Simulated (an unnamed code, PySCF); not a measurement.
# Timings for C6H7ClN2: r²SCAN and more

C6H7ClN2 (SMILES Clc1ccnn1C1CC1) has 16 atoms, and is taken here as neutral and with spin multiplicity 1.

Neighbour distances include: C–Cl 1.71 Å, N–N 1.33 Å, C–N 1.32 to 1.42 Å, C–C 1.38 to 1.50 Å. Single points, run with the unnamed code. Each one ran with 4 threads of an Arm Neoverse V1.

| Method | Basis | Energy (hartree) | Wall time | Notes |
| --- | --- | --- | --- | --- |
| r²SCAN-D4 | def2-SVP (165 functions) | −801.87645 | 2.5 s | no search from other starts |
| HF | STO-3G (56 functions) | −790.49073 | 0.28 s |  |

No cost ratio is given, since the runs differ in settings.

Neighbour distances include: C–Cl 1.71 Å, N–N 1.33 Å, C–N 1.32 to 1.42 Å, C–C 1.38 to 1.50 Å. TDDFT calculation with polarisability, run with PySCF 2.14.0 (with in-house routines). Settings: def2-SVPD (243 functions); density fitting; PBE0 (6 singlets and 2 triplets). Result: lowest singlet excitation 6.28 eV, HOMO–LUMO gap 7.19 eV.

The r²SCAN-D4/def2-SVP run was launched with `dft run input.yaml --threads 4 --pin off --max-ram 7830MiB --events-out events.jsonl --progress --plain --runs-dir runs`.

Times are wall-clock times, each measured once on a shared host, where other jobs can slow it. The times of the unnamed code are those of a development build of December 2026. Unless noted, its times include a search for a lower state from other starts. The results hold for the settings shown, and need not be converged.
